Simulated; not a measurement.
# Ti7Sn17O48 at 2 levels of theory: results, times and hardware

The system is a periodic cell of composition Ti7Sn17O48. A run at the HSE06 level (72 atoms, 1×1×1 k mesh) needed 6.0 min, on 7 threads of an Arm Neoverse V2. Every run below took under ten minutes.

Cell: 72 atoms, space group P1, edges of 9.443, 9.436 and 9.417 Å, angles of 90°, 11.66 Å³ per atom. Single point with forces, populations and analysis of states, run with an electronic-structure code. Settings: plane waves to 420 eV with PAW; a 1×1×1 k mesh; no spin polarisation. HSE06 took 6.0 min on 7 threads of an Arm Neoverse V2. Result: gap 3.81 eV, largest force 0.254 eV/Å.

Starting cell: 72 atoms, space group P1, edges of 9.428, 9.428 and 9.382 Å, angles of 90°, 11.58 Å³ per atom. Relaxation of the atoms and part of the cell, run with an electronic-structure code. Further output: populations. Settings: plane waves to 420 eV with PAW; a 1×1×1 shifted k mesh; no spin polarisation; symmetry off. PBEsol took 2.6 min on 7 threads of an Arm Neoverse V2. Result: relaxed volume 11.66 Å³/atom, gap 2.37 eV.

Each time is the wall time of a single run on a shared host, where other jobs can slow it. The times of the program are those of a development build of December 2026. Gaps are read on the k mesh, which can miss the band edges. Results belong to these settings; their convergence is not shown here.
